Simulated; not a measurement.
# The cost of calculations on C10H24O2Si

C10H24O2Si has 37 atoms, and is taken here as neutral and with spin multiplicity 3, which need not be its ground state. A run at the PBE0-D4/def2-SVP level (306 basis functions) finished in 41 s, on 4 threads of an Intel Xeon 6975P-C (Granite Rapids). Every run below took under a minute.

Neighbour distances include: Si–O 1.67 to 1.69 Å, Si–C 1.88 to 1.89 Å, C–O 1.43 to 1.44 Å, C–C 1.53 to 1.54 Å. Single points, run with an electronic-structure code. Settings: def2-SVP (306 functions); unrestricted; no search from other starts. Each one ran with 4 threads of an Intel Xeon 6975P-C (Granite Rapids).
- PBE-D4 (started from an earlier run): 10 s; energy −834.00252 hartree
- r²SCAN-D4 (started from an earlier run): 20 s; energy −834.48798 hartree
- PBE0-D4: 41 s; energy −834.08351 hartree

No ratio to PBE-D4 is drawn for r²SCAN-D4 or PBE0-D4, because of different settings or a start from an earlier run.

The PBE0-D4 run was launched with `dft run in.yaml --threads 4 --pin off --events-out ev --progress --plain --max-ram 6963MiB`.

Each time is the wall time of a single run on a shared host, where other jobs can slow it. The times of the program are those of a development build of December 2026. The results hold for the settings shown, and need not be converged.
